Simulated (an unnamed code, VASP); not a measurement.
# What r²SCAN cost for AgCuS

The system is a periodic cell of composition AgCuS. A relaxation of cell and atoms at the r²SCAN level (6 atoms, 5×5×3 k mesh) finished in 83 s in the unnamed code, on 1 thread of an Intel Xeon 6975P-C (Granite Rapids).

Starting cell: 6 atoms, edges of 3.860, 3.860 and 7.923 Å, angles of 90°, 90° and 116.9°, 17.54 Å³ per atom. Relaxation of cell and atoms, computed with the unnamed code. Settings: plane waves to 500 eV with PAW; a 5×5×3 k mesh; no spin polarisation. r²SCAN took 83 s on 1 thread of an Intel Xeon 6975P-C (Granite Rapids). Result: relaxed volume 18.34 Å³/atom, gap 0.44 eV.

Another cell: 6 atoms, edges of 3.869, 3.869 and 7.941 Å, angles of 90°, 90° and 116.9°, 17.66 Å³ per atom. Single point with forces, stress, populations and fields on a grid, computed with VASP 6.6.1. Settings: plane waves to 600 eV with PAW (Ag, Cu, S); a 5×5×3 k mesh; spin-polarised; PBE+U (U = 2 eV on Cu). Result: gap 0.96 eV, pressure 3.2 GPa, largest force 0.083 eV/Å.

The r²SCAN run was launched with `dft run input.yaml --threads 1 --pin off --max-ram 2560MiB --backend cpu --events-out ev --progress --plain --runs-dir out`.

Each time is the wall time of a single run on a host shared with other jobs, which makes it rough. The unnamed code was a development build of December 2026, and later builds may differ in speed. Gaps are read on the k mesh, which can miss the band edges. The results hold for the settings shown, and need not be converged.
